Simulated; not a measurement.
# How long does r²SCAN take for Ta2O3?

The system is a crystal of composition Ta2O3. A relaxation of cell and atoms at the r²SCAN level (5 atoms, 6×6×4 k mesh) needed 2.7 min, on 1 thread of an Intel Xeon Platinum 8259CL (Cascade Lake).

Starting cell: 5 atoms, space group P-3m1, edges of 3.508, 3.508 and 5.458 Å, angles of 90°, 90° and 120°, 11.63 Å³ per atom. Relaxations of cell and atoms, computed with an electronic-structure code. Settings: a 6×6×4 k mesh.

| Method | Basis | Relaxed volume (Å³/atom) | Gap (eV) | Wall time | Hardware | Notes |
| --- | --- | --- | --- | --- | --- | --- |
| PBE | PAW, 420 eV | 10.66 | none | 49 s | 1 thread, Arm Neoverse N1 | no spin polarisation |
| r²SCAN | PAW, 500 eV | 10.44 | none | 2.7 min | 1 thread, Intel Xeon Platinum 8259CL (Cascade Lake) | spin-polarised; also populations |

No cost ratio is given, since the runs differ in hardware and settings.

The r²SCAN run was launched with `dft run input.yaml --threads 1 --pin off --max-ram 3072MiB --backend cpu --events-out ev --progress --plain --runs-dir out`.

Times are wall-clock times, each measured once on a host shared with other jobs, which makes it rough. The program was a development build of December 2026, and later builds may differ in speed. Some runs may not have reached the lowest state. Results belong to these settings; their convergence is not shown here.
